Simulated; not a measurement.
# Si24O47 at 3 levels of theory: results, times and hardware

The system is a supercell of composition Si24O47 with a charge of +1 per cell. A run at the HSE06 level (71 atoms, 1×1×1 k mesh) finished in 24 s, on one NVIDIA H100 GPU and 4 threads of an AMD EPYC 7R13 (Zen 3), building on an earlier run. Every run below took under five minutes.

Cell: 71 atoms, edges of 10.042, 10.042 and 11.019 Å, angles of 90°, 90° and 120°, 13.55 Å³ per atom. Single points with forces, run with an electronic-structure code. Settings: a 1×1×1 k mesh; spin-polarised; total moment held. Each one ran with one NVIDIA H100 GPU and 4 threads of an AMD EPYC 7R13 (Zen 3).
- PBE (plane waves to 420 eV with PAW (an earlier set); started from an earlier run): 1.9 s; gap 1.39 eV, largest force 0.019 eV/Å, net moment 1.00 μB
- r²SCAN (plane waves to 500 eV with PAW (an earlier set)): 2.9 s; gap 2.17 eV, largest force 0.394 eV/Å, net moment 1.00 μB
- HSE06 (plane waves to 420 eV with PAW (an earlier set); started from an earlier run; also populations, field gradients and analysis of states): 24 s; gap 2.70 eV, largest force 0.528 eV/Å, net moment 1.00 μB

No ratio to PBE is drawn for r²SCAN or HSE06, since the runs differ in settings. The gap is 1.31 eV wider with HSE06 than with PBE.

Another structure of this composition, at the start: 71 atoms, edges of 9.902, 9.902 and 10.886 Å, angles of 90°, 90° and 120°, 13.02 Å³ per atom. Relaxation of the atoms, computed with an electronic-structure code. Further output: populations and analysis of states. Settings: plane waves to 420 eV with PAW; a 1×1×1 shifted k mesh; spin-polarised; symmetry off. HSE06 took 84 s on one NVIDIA GB300 GPU and 8 threads of an Arm Neoverse V2. Result: gap 2.77 eV, net moment 1.00 μB.

The HSE06 (relaxation) run was launched with `dft run in.yaml --threads 8 --pin off --max-ram 118750MiB --runs-dir r --events-out ev --progress --plain --backend cuda --devices 0,`.

Each time is the wall time of a single run on a host shared with other jobs, which makes it rough. Other jobs may have used the GPU too. The times of the program are those of a development build of December 2026. With spin, its times can include a search for a lower state. Gaps lie between the cell's highest filled and lowest empty level on the k mesh. The 1×1×1 mesh is coarse, and a denser one would cost more. Results belong to these settings; their convergence is not shown here.
